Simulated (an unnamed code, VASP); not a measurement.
What r²SCAN cost for Na3BiO3

The system is a crystal of composition Na3BiO3. A relaxation of cell and atoms at the r²SCAN+rVV10 level (7 atoms, 8×8×6 k mesh) took 3.0 min in the unnamed code, on 4 threads of an Arm Neoverse V1.

Starting cell: 7 atoms, space group Cm, edges of 6.813, 6.813 and 5.887 Å, angles of 122°, 122° and 28.1°, 15.40 Å³ per atom. Relaxation of cell and atoms, run with the unnamed code. Settings: plane waves to 500 eV with PAW; an 8×8×6 k mesh; no spin polarisation. r²SCAN+rVV10 took 3.0 min on 4 threads of an Arm Neoverse V1. Result: relaxed volume 14.96 Å³/atom, gap 2.28 eV.

The cell is the same as at the start above. Single point with forces and stress, computed with VASP 6.6.1. Settings: plane waves to 600 eV with PAW (Bi_d, Na_pv, O); a 6×6×4 k mesh; no spin polarisation; PBEsol. Result: gap 1.85 eV, pressure 0.1 GPa, largest force 0.060 eV/Å.

The r²SCAN+rVV10 run was launched with:
    dft run input.yaml --threads 4 --pin off --max-ram 4608MiB --backend cpu --events-out ev --progress --plain --runs-dir out

Times are wall-clock times, each measured once on a host shared with other jobs, which makes it rough. The times of the unnamed code are those of a development build of December 2026. Gaps are read on the k mesh, which can miss the band edges. Results belong to these settings; their convergence is not shown here.
